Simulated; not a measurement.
# NbMo23HS48 at 3 levels of theory: results, times and hardware

The system is a supercell of composition NbMo23HS48 with a charge of +1 per cell. A run at the HSE06 level (73 atoms, 1×1×1 shifted k mesh) finished in 2.1 min, on one NVIDIA H100 GPU and 4 threads of an AMD EPYC 7R13 (Zen 3), building on an earlier run.

Cell: 73 atoms, edges of 10.816, 10.816 and 12.083 Å, angles of 90°, 90° and 120°, 16.77 Å³ per atom. Single points with forces, run with an electronic-structure code. Settings: spin-polarised; total moment held. Each run used one NVIDIA H100 GPU and 4 threads of an AMD EPYC 7R13 (Zen 3).

| Method | Basis | k mesh | Gap (eV) | Largest force (eV/Å) | Net moment (μB) | Wall time | Notes |
| --- | --- | --- | --- | --- | --- | --- | --- |
| PBE | PAW (an earlier set), 420 eV | 2×2×2 shifted | none | 0.084 | 1.00 | 36 s | started from an earlier run; also populations, field gradients and analysis of states |
| r²SCAN | PAW (an earlier set), 500 eV | 1×1×1 shifted | 0.07 | 0.304 | 1.00 | 28 s |  |
| HSE06 | PAW (an earlier set), 420 eV | 1×1×1 shifted | – | 0.566 | – | 2.1 min | started from an earlier run; also populations, field gradients and analysis of states |

No ratio to PBE is drawn for r²SCAN or HSE06, since the runs differ in settings. At one k point in this cell, the results of HSE06 may be off.

Each time is the wall time of a single run on a shared host, where other jobs can slow it. Other jobs may have used the GPU too. The program was a development build of December 2026, and later builds may differ in speed. With spin, its times can include a search for a lower state. Gaps lie between the cell's highest filled and lowest empty level on the k mesh. The results hold for the settings shown, and need not be converged.
